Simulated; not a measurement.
How long does CCSD(T) take for C2H6OSi?

C2H6OSi has 10 atoms, and is taken here as neutral and with spin multiplicity 1. A run at the CCSD(T)/def2-TZVPP level (219 basis functions) took 83 s, on 2 threads of an Arm Neoverse V2. Every run below took under five minutes.

Neighbour distances include: Si–O 1.67 Å, Si–C 1.87 to 2.27 Å, C–O 1.45 Å, C–C 1.55 Å. Single points, computed with an electronic-structure code. Each one ran with 2 threads of an Arm Neoverse V2.

Method      Basis                       Energy (hartree)  Correlation energy (hartree)  HOMO–LUMO gap (eV)  Dipole (D)  Wall time  Notes
LDA         def2-TZVPP (219 functions)  −442.16374        –                             5.21                –           1.4 s
BLYP-D4     def2-TZVPP (219 functions)  −444.56936        –                             5.41                –           2.3 s
B97M-V      def2-TZVPP (219 functions)  −444.52308        –                             6.04                –           11 s
r²SCAN-D4   def2-TZVPP (219 functions)  −444.50544        –                             6.09                1.75        5.5 s      also forces
HSE06-D4    def2-TZVPP (219 functions)  −444.30748        –                             6.98                –           3.3 s
PBE0-D4     def2-TZVPP (219 functions)  −444.32284        –                             7.76                –           3.0 s
r²SCAN0-D4  def2-TZVPP (219 functions)  −444.48492        –                             8.23                –           5.5 s
PBE-QIDH    def2-TZVPP (219 functions)  −444.21248        –                             –                   –           5.5 s      8 frozen orbitals
MP2         def2-QZVPP (421 functions)  −443.86982        −0.74560                      –                   –           22 s       8 frozen orbitals
RPA@PBE     def2-TZVPP (219 functions)  −444.21842        −1.15931                      –                   –           5.5 s      8 frozen orbitals
CCSD(T)     def2-TZVPP (219 functions)  −443.86828        −0.76067                      –                   –           83 s       8 frozen orbitals

With matching settings and hardware, PBE-QIDH/def2-TZVPP took about 3.9 times as long as LDA/def2-TZVPP, RPA@PBE/def2-TZVPP about 3.9 times and CCSD(T)/def2-TZVPP about 59 times. No ratio to LDA/def2-TZVPP is drawn for r²SCAN-D4/def2-TZVPP or MP2/def2-QZVPP, since the runs differ in settings.

The CCSD(T)/def2-TZVPP run was launched with:
    dft run in.yaml --threads 2 --pin off --events-out ev --progress --plain --max-ram 4352MiB

Times are wall-clock times, each measured once on a host shared with other jobs, which makes it rough. The program was a development build of December 2026, and later builds may differ in speed. Unless noted, its times include a search for a lower state from other starts. Results belong to these settings; their convergence is not shown here.
